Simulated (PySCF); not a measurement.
C5H13NSi at 2 levels of theory: results, times and hardware

C5H13NSi (SMILES CC[SiH]1CCCN1) has 20 atoms, and is taken here as neutral and with spin multiplicity 1. An NMR calculation at the PBE0/pcSseg-1 level (191 basis functions) took 47 s in PySCF, on 1 thread of an Arm Neoverse N1. Every run below took under five minutes.

Neighbour distances include: Si–N 1.72 Å, Si–C 1.90 Å, C–N 1.45 Å, C–C 1.52 to 1.53 Å. NMR calculations, computed with PySCF 2.14.0 (with in-house routines). Settings: pcSseg-1 (191 functions); density fitting. Each one ran with 1 thread of an Arm Neoverse N1.

Method  Mean C shielding (ppm)  Mean H shielding (ppm)  HOMO–LUMO gap (eV)  Wall time  Notes
OPBE    164.5                   29.97                   5.65                61 s
PBE0    164.4                   30.08                   7.65                47 s       also field gradients

No cost ratio is given, since the runs differ in settings.

Times are wall-clock times, each measured once on a shared host, where other jobs can slow it. Results belong to these settings; their convergence is not shown here.
